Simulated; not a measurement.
The cost of calculations on MgCu4In

The system is a crystal of composition MgCu4In. A run at the r²SCAN level (6 atoms, 12×12×6 k mesh) finished in 67 s, on 1 thread of an Arm Neoverse V1.

Cell: 6 atoms, space group P6/mmm, edges of 4.286, 4.286 and 5.619 Å, angles of 90°, 90° and 120°, 14.90 Å³ per atom. Single points with forces and stress, run with an electronic-structure code. Settings: a 12×12×6 k mesh; no spin polarisation. Each run used 1 thread of an Arm Neoverse V1.

Method  Basis        Gap (eV)  Pressure (GPa)  Largest force (eV/Å)  Wall time  Notes
PBE     PAW, 420 eV  none      0.0             0.000                 2.1 min    also bands on a path, DOS, Bader charges, populations and fields on a grid
r²SCAN  PAW, 500 eV  none      −3.8            0.033                 67 s

No ratio is drawn from the two times, since the runs differ in settings.

The r²SCAN run was launched with:
    dft run input.yaml --threads 1 --pin off --max-ram 2560MiB --backend cpu --events-out ev --progress --plain --runs-dir out

Each time is the wall time of a single run on a shared host, where other jobs can slow it. The program was a development build of December 2026, and later builds may differ in speed. Results belong to these settings; their convergence is not shown here.
